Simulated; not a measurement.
# How long does HSE06 take for Be16Se15S?

The system is a periodic cell of composition Be16Se15S. A run at the HSE06 level (64 atoms, 1×1×1 k mesh) took 14 s, on one NVIDIA GB200 GPU and 8 threads of an Arm Neoverse V2.

Cell: 64 atoms, edges of 10.221 Å, angles of 90°, 16.68 Å³ per atom. Single points with forces, populations and analysis of states, computed with an electronic-structure code. Settings: a 1×1×1 k mesh; no spin polarisation. Hardware for each run: one NVIDIA GB200 GPU and 8 threads of an Arm Neoverse V2.
- r²SCAN (plane waves to 500 eV with PAW): 3.5 s; gap 3.01 eV, largest force 0.068 eV/Å
- HSE06 (plane waves to 420 eV with PAW): 14 s; gap 3.40 eV, largest force 0.064 eV/Å

No cost ratio is given, since the runs differ in settings.

The HSE06 run was launched with `dft run in.yaml --threads 8 --pin off --max-ram 118750MiB --runs-dir r --events-out ev --progress --plain --backend cuda --devices 0, --max-vram 170GiB`.

Each time is the wall time of a single run on a shared host, where other jobs can slow it. Other jobs may have used the GPU too. The program was a development build of December 2026, and later builds may differ in speed. Gaps are read on the k mesh, which can miss the band edges. Results belong to these settings; their convergence is not shown here.
